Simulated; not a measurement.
# What r²SCAN and PBE0 cost for C6H5F3O

C6H5F3O (SMILES O=CC=CC=CC(F)(F)F) has 15 atoms, and is taken here as neutral and with spin multiplicity 3, which need not be its ground state. A run at the PBE0/def2-SVPD level (252 basis functions) took 35 s, on 2 threads of an Intel Xeon Platinum 8488C (Sapphire Rapids). Every run below took under a minute.

Neighbour distances: C–F 1.34 to 1.35 Å, C–O 1.21 Å, C–C 1.34 to 1.50 Å, C–H 1.09 to 1.12 Å. Single point, run with an electronic-structure code. Settings: def2-SVPD (252 functions); unrestricted. PBE0 took 35 s on 2 threads of an Intel Xeon Platinum 8488C (Sapphire Rapids). Result: energy −605.21477 hartree.

Another geometry was used too. Neighbour distances: C–F 1.34 to 1.35 Å, C–O 1.20 Å, C–C 1.33 to 1.50 Å, C–H 1.08 to 1.11 Å. Single point, computed with an electronic-structure code. Settings: def2-SVP (165 functions); unrestricted; no search from other starts. r²SCAN-D4 took 8.4 s on 2 threads of an Intel Xeon Platinum 8488C (Sapphire Rapids). Result: energy −605.51953 hartree.

The PBE0/def2-SVPD run was launched with `dft run input.yaml --threads 2 --pin off --max-ram 5220MiB --events-out events.jsonl --progress --plain --runs-dir runs`.

Each time is the wall time of a single run on a shared host, where other jobs can slow it. The times of the program are those of a development build of December 2026. Unless noted, its times include a search for a lower state from other starts. The results hold for the settings shown, and need not be converged.
